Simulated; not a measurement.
# What PBE and CCSD(T) cost for B2SiH

B2SiH has 4 atoms, and is taken here with a charge of +1 and with spin multiplicity 3, which need not be its ground state. A run at the CCSD(T)/def2-QZVPP level (214 basis functions) finished in 87 s, on 4 threads of an Arm Neoverse V2. Every run below took under five minutes.

Neighbour distances: B–Si 1.80 to 2.03 Å, B–B 1.56 Å, B–H 1.18 Å. Single points, run with an electronic-structure code.

| Method | Basis | Energy (hartree) | Correlation energy (hartree) | Wall time | Hardware | Notes |
| --- | --- | --- | --- | --- | --- | --- |
| LDA | cc-pVDZ (51 functions) | −337.55010 | – | 1.8 s | 1 thread, Arm Neoverse V1 | unrestricted |
| PBE | cc-pVDZ (51 functions) | −339.06035 | – | 3.4 s | 1 thread, Arm Neoverse V1 | unrestricted |
| r²SCAN | cc-pVDZ (51 functions) | −339.22645 | – | 8.5 s | 1 thread, Arm Neoverse V1 | unrestricted |
| HF | cc-pVDZ (51 functions) | −338.41852 | – | 1.4 s | 1 thread, Arm Neoverse V1 | unrestricted |
| B3LYP | cc-pVDZ (51 functions) | −339.31143 | – | 2.3 s | 1 thread, Arm Neoverse V1 | unrestricted |
| PBE0 | cc-pVDZ (51 functions) | −339.09462 | – | 2.8 s | 1 thread, Arm Neoverse V1 | unrestricted |
| ωB97M-V | cc-pVDZ (51 functions) | −339.24587 | – | 9.0 s | 1 thread, Arm Neoverse V1 | unrestricted |
| B2PLYP | cc-pVDZ (51 functions) | −339.10343 | – | 4.2 s | 1 thread, Arm Neoverse V1 | 7 frozen orbitals; unrestricted |
| MP2 | STO-3G (20 functions) | −334.62755 | −0.12532 | 0.36 s | 1 thread, Arm Neoverse V1 | 7 frozen orbitals; restricted open-shell; also forces |
| RPA@PBE | cc-pVDZ (51 functions) | −338.77817 | −0.38233 | 5.5 s | 1 thread, Arm Neoverse V1 | 7 frozen orbitals; unrestricted |
| SC-NEVPT2(10,10) | cc-pVDZ (51 functions) | −338.61856 | – | 23 s | 1 thread, Arm Neoverse V1 | frozen core; restricted open-shell |
| CCSD(T) | cc-pVDZ (51 functions) | −338.65812 | −0.23960 | 12 s | 1 thread, Arm Neoverse V1 | 7 frozen orbitals; unrestricted |
| CCSD(T) | def2-TZVPP (118 functions) | −338.71870 | −0.28008 | 20 s | 1 × NVIDIA H100 + 2 threads, AMD EPYC 7R13 (Zen 3) | 7 frozen orbitals; unrestricted |
| CCSD(T) | def2-QZVPP (214 functions) | −338.74185 | −0.29304 | 87 s | 4 threads, Arm Neoverse V2 | 7 frozen orbitals; unrestricted |
| CCSDT(Q) | cc-pVDZ (51 functions) | −338.66202 | −0.24350 | 52 s | 1 thread, Arm Neoverse V1 | 7 frozen orbitals; unrestricted |

No ratio to PBE/cc-pVDZ is drawn for the higher levels, because of different hardware or settings or searches for a lower state. ⟨S²⟩ of the unrestricted determinant reaches 2.30, against 2.00 for a pure spin state. CCSDT(Q)/cc-pVDZ lies 3.90 millihartree below CCSD(T)/cc-pVDZ. The T1 diagnostic reaches 0.072, so coupled cluster is less dependable here than usual.

The CCSD(T)/def2-QZVPP run was launched with `dft run in.yaml --threads 4 --pin off --events-out ev --progress --plain --max-ram 9574MiB`.

Each time is the wall time of a single run on a host shared with other jobs, which makes it rough. Other jobs may have used the GPU too. The times of the program are those of a development build of December 2026. Unless noted, its times include a search for a lower state from other starts. The results hold for the settings shown, and need not be converged.
